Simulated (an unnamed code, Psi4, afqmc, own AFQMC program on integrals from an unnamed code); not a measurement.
# CH3N at 23 levels of theory: results, times and hardware

CH3N (SMILES C=N) has 5 atoms, and is taken here as neutral and with spin multiplicity 1.

Neighbour distances: C–N 1.26 Å, N–H 1.02 Å, C–H 1.09 to 1.10 Å. Single points, run with the unnamed code.

| Method | Basis | Energy (hartree) | Correlation energy (hartree) | HOMO–LUMO gap (eV) | Wall time | Hardware | Notes |
| --- | --- | --- | --- | --- | --- | --- | --- |
| PBE | cc-pVTZ (102 functions) | −94.54261 | – | 4.62 | 3.6 s | 1 thread, Arm Neoverse V1 |  |
| revPBE | cc-pVTZ (102 functions) | −94.63871 | – | 4.68 | 3.9 s | 1 thread, Arm Neoverse V1 |  |
| r²SCAN | cc-pVTZ (102 functions) | −94.60507 | – | 5.20 | 6.0 s | 1 thread, Arm Neoverse V1 |  |
| HF | cc-pVTZ (102 functions) | −94.06782 | – | 15.62 | 2.1 s | 1 thread, Arm Neoverse V1 |  |
| B3LYP | cc-pVTZ (102 functions) | −94.66939 | – | 6.87 | 3.9 s | 1 thread, Arm Neoverse V1 |  |
| PBE0 | cc-pVTZ (102 functions) | −94.54752 | – | 7.39 | 3.9 s | 1 thread, Arm Neoverse V1 |  |
| ωB97M-V | cc-pVTZ (102 functions) | −94.61940 | – | 12.16 | 19 s | 1 thread, Arm Neoverse V1 |  |
| PBE-QIDH | cc-pVTZ (102 functions) | −94.53232 | – | – | 5.4 s | 1 thread, Arm Neoverse V1 | 2 frozen orbitals |
| MP2 | cc-pVTZ (102 functions) | −94.43847 | −0.37065 | – | 2.4 s | 1 thread, Arm Neoverse V1 | 2 frozen orbitals |
| RPA@PBE | cc-pVTZ (102 functions) | −94.65618 | −0.60730 | – | 6.6 s | 1 thread, Arm Neoverse V1 | 2 frozen orbitals |
| MRCISD+Q(2,3) | cc-pVTZ (102 functions) | −94.46567 | – | – | 13 s | 1 thread, Arm Neoverse N1 |  |
| CCSD(T) | cc-pVTZ (102 functions) | −94.47241 | −0.40460 | – | 13 s | 1 thread, Arm Neoverse V1 | 2 frozen orbitals |
| CCSDT | STO-3G (13 functions) | −92.97430 | −0.15235 | – | 0.16 s | 1 thread, Arm Neoverse V1 | 2 frozen orbitals |
| CCSDT(Q) | STO-3G (13 functions) | −92.97471 | −0.15276 | – | 0.18 s | 1 thread, Arm Neoverse V1 | 2 frozen orbitals |
| CCSDTQ | STO-3G (13 functions) | −92.97476 | −0.15281 | – | 1.9 s | 1 thread, Arm Neoverse V1 | 2 frozen orbitals |
| full CI | STO-3G (13 functions) | −92.97477 | – | – | 1.5 s | 1 thread, Arm Neoverse V1 | 2 frozen orbitals |

At the same numerical settings on the same kind of machine, PBE-QIDH/cc-pVTZ took about 1.5 times as long as PBE/cc-pVTZ, MP2/cc-pVTZ about 0.65 times and RPA@PBE/cc-pVTZ about 1.8 times. A ratio under one can come from fewer iterations or a quieter host. No ratio to PBE/cc-pVTZ is drawn for some of the others, since the runs differ in hardware or settings. MP2/cc-pVTZ gives 92 % of the correlation energy of CCSD(T)/cc-pVTZ.

Neighbour distances at the start: C–N 1.26 Å, N–H 1.02 Å, C–H 1.09 to 1.10 Å. Geometry optimisations, computed with the unnamed code.

| Method | Basis | Energy (hartree) | Correlation energy (hartree) | Dipole (D) | Wall time | Hardware | Notes |
| --- | --- | --- | --- | --- | --- | --- | --- |
| PBE-D4 | def2-TZVPP (104 functions) | −94.54851 | – | 1.90 | 5.2 s | 2 threads, Intel Xeon Platinum 8259CL (Cascade Lake) |  |
| r²SCAN-D4 | def2-TZVPP (104 functions) | −94.60867 | – | 1.97 | 7.2 s | 2 threads, Intel Xeon Platinum 8259CL (Cascade Lake) |  |
| B3LYP-D4 | def2-TZVPP (104 functions) | −94.67560 | – | 1.99 | 6.0 s | 2 threads, Intel Xeon Platinum 8259CL (Cascade Lake) |  |
| B2PLYP | def2-TZVPP (104 functions) | −94.58858 | – | – | 16 s | 2 threads, Intel Xeon Platinum 8259CL (Cascade Lake) | 2 frozen orbitals |
| MP2 | def2-TZVPP (104 functions) | −94.44159 | −0.37060 | – | 73 s | 2 threads, Intel Xeon at 2.5 GHz (Skylake/Cascade Lake) | 2 frozen orbitals |
| CCSD(T) | cc-pV(T+d)Z | −94.47279 | −0.40602 | – | 88 s | 2 threads, Intel Xeon Platinum 8259CL (Cascade Lake) | 2 frozen orbitals |

No ratio to PBE-D4/def2-TZVPP is drawn for the higher levels, because of different hardware or settings or possibly different numbers of steps. A busy host probably lengthened the run of MP2/def2-TZVPP.

Neighbour distances: C–N 1.26 Å, N–H 1.02 Å, C–H 1.09 to 1.10 Å. The geometry need not be a minimum. Single points, computed with afqmc (an in-house AFQMC program). Settings: 12 correlated electrons; integrals made beforehand.

| Method | Basis | Energy (hartree) | Hardware | Notes |
| --- | --- | --- | --- | --- |
| AFQMC/HF | cc-pVDZ (43 functions) | −94.38250 | 1 thread, Arm Neoverse V2 | phaseless, with the HF trial state; statistical error 3.06 millihartree |
| AFQMC/HF | aug-cc-pVDZ (73 functions) | −94.39946 | 1 × NVIDIA H100 + 2 threads, AMD EPYC 7R13 (Zen 3) | phaseless, with the HF trial state; statistical error 0.99 millihartree |

Neighbour distances: C–N 1.26 Å, N–H 1.02 Å, C–H 1.09 to 1.10 Å. Single points, run with Psi4 1.11. Settings: cc-pVTZ (102 functions).

| Method | Energy (hartree) | Correlation energy (hartree) | HOMO–LUMO gap (eV) | Dipole (D) | Hardware | Notes |
| --- | --- | --- | --- | --- | --- | --- |
| PBE | −94.54261 | – | 4.62 | 1.83 | 1 thread, Intel Xeon Platinum 8375C (Ice Lake) | also forces |
| r²SCAN | −94.60507 | – | 5.20 | 1.91 | 1 thread, Intel Xeon Platinum 8375C (Ice Lake) |  |
| HF | −94.06782 | – | 15.62 | 2.17 | 1 thread, Intel Xeon Platinum 8259CL (Cascade Lake) |  |
| ωB97M-V | −94.61940 | – | 12.16 | 1.95 | 1 thread, Intel Xeon Platinum 8581C (Emerald Rapids) |  |
| B2PLYP | −94.58466 | – | – | – | 1 thread, Intel Xeon Platinum 8581C (Emerald Rapids) | 2 frozen orbitals; density fitting for correlation |
| MP2 | −94.43847 | −0.37065 | – | – | 1 thread, Intel Xeon Platinum 8259CL (Cascade Lake) | 2 frozen orbitals |
| MP3 | −94.45289 | −0.38507 | – | – | 1 thread, Intel Xeon Platinum 8175M (Skylake) | 2 frozen orbitals |
| CCSD | −94.45590 | −0.38808 | – | – | 1 thread, Intel Xeon Platinum 8259CL (Cascade Lake) | 2 frozen orbitals |

MP2 gives 96 % of the correlation energy of CCSD.

The AFQMC/HF/aug-cc-pVDZ run was launched with `afqmc ham --method phaseless --trial hf --walkers 3000 --populations 20 --least-time 40 --time-step 0.005 --steps-per-block 20 --equilibration-blocks 112 --max-blocks 4000 --target-error 0.0010500000000000002 --factor-cut 1e-05 --seed 509 --taylor-order 6`.

Each time is the wall time of a single run on a shared host, where other jobs can slow it. The unnamed code was a development build of December 2026, and later builds may differ in speed. Unless noted, its times include a search for a lower state from other starts. The results hold for the settings shown, and need not be converged.
